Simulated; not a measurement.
# TaSi2: results and run times by method

The system is a crystal of composition TaSi2. A relaxation of cell and atoms at the r²SCAN level (6 atoms, 4×4×4 k mesh) took 17 s, on 1 thread of an AMD EPYC 9R45 (Zen 5). Every run below took under a minute.

Starting cell: 6 atoms, space group Pn-3m, edges of 4.518 Å, angles of 90°, 15.37 Å³ per atom. Relaxations of cell and atoms, run with an electronic-structure code. Settings: a 4×4×4 k mesh; no spin polarisation.

| Method | Basis | Relaxed volume (Å³/atom) | Gap (eV) | Wall time | Hardware |
| --- | --- | --- | --- | --- | --- |
| PBE | PAW, 420 eV | 29.99 | none | 24 s | 1 thread, Arm Neoverse V1 |
| r²SCAN | PAW, 500 eV | 29.60 | none | 17 s | 1 thread, AMD EPYC 9R45 (Zen 5) |

No cost ratio is given, since the runs differ in hardware and settings.

The r²SCAN run was launched with `dft run input.yaml --threads 1 --pin off --max-ram 3072MiB --backend cpu --events-out ev --progress --plain --runs-dir out`.

Times are wall-clock times, each measured once on a shared host, where other jobs can slow it. The program was a development build of December 2026, and later builds may differ in speed. The results hold for the settings shown, and need not be converged.
